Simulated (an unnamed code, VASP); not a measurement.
# Sr2WCoO6 at 2 levels of theory: results, times and hardware

The system is a crystal of composition Sr2WCoO6. A run at the r²SCAN+U level (10 atoms, 5×5×5 k mesh) took 4.0 min in VASP, with 1 MPI rank on an Intel Xeon 6975P-C (Granite Rapids).

Cell: 10 atoms, space group Fm-3m, edges of 5.548 Å, angles of 60°, 12.08 Å³ per atom. Single point, run with VASP 6.6.1. Settings: plane waves to 660 eV with PAW (Co, O, Sr_sv, W_sv); a 5×5×5 k mesh; no spin polarisation. r²SCAN+U (U = 3.13 eV on Co) took 4.0 min with 1 MPI rank on an Intel Xeon 6975P-C (Granite Rapids). Result: no gap, pressure −4.1 GPa.

The time of r²SCAN+U includes a first step with PBE, which took 87 s.

Another cell: 10 atoms, space group Fm-3m, edges of 5.583 Å, angles of 60°, 12.30 Å³ per atom. Single point with forces and stress, run with the unnamed code. Settings: plane waves to 420 eV with PAW; a 4×4×4 k mesh; no spin polarisation. PBE result: no gap, pressure −4.3 GPa, largest force 1.122 eV/Å.

The forces show that the atoms are well away from equilibrium.

Each step of the r²SCAN+U run was launched with `mpirun -np 1 vasp_std > vasp.out`.

Times are wall-clock times, each measured once on a host shared with other jobs, which makes it rough. The unnamed code was a development build of December 2026. The results hold for the settings shown, and need not be converged.
